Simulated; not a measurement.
# The cost of calculations on CH3ClGeSi

CH3ClGeSi has 7 atoms, and is taken here as neutral and with spin multiplicity 1. A run at the CCSD(T)/def2-SVP level (97 basis functions) finished in 6.0 s, on 2 threads of an Arm Neoverse V1. Every run below took under ten seconds.

Neighbour distances include: Ge–Si 2.70 Å, Ge–C 1.86 Å, Si–Cl 2.10 Å, Si–C 1.81 Å. Single points, run with an electronic-structure code. Hardware for each run: 2 threads of an Arm Neoverse V1.

| Method | Basis | Energy (hartree) | Correlation energy (hartree) | Wall time | Notes |
| --- | --- | --- | --- | --- | --- |
| MP2 | def2-TZVPP (205 functions) | −2864.15543 | −0.70736 | 5.7 s | 20 frozen orbitals |
| CCSD(T) | def2-SVP (97 functions) | −2863.50687 | −0.63177 | 6.0 s | 20 frozen orbitals |

No cost ratio is given, since the runs differ in settings.

The CCSD(T)/def2-SVP run was launched with `dft run input.yaml --threads 2 --pin off --max-ram 4350MiB --events-out events.jsonl --progress --plain --runs-dir runs`.

Times are wall-clock times, each measured once on a shared host, where other jobs can slow it. The program was a development build of December 2026, and later builds may differ in speed. Unless noted, its times include a search for a lower state from other starts. Results belong to these settings; their convergence is not shown here.
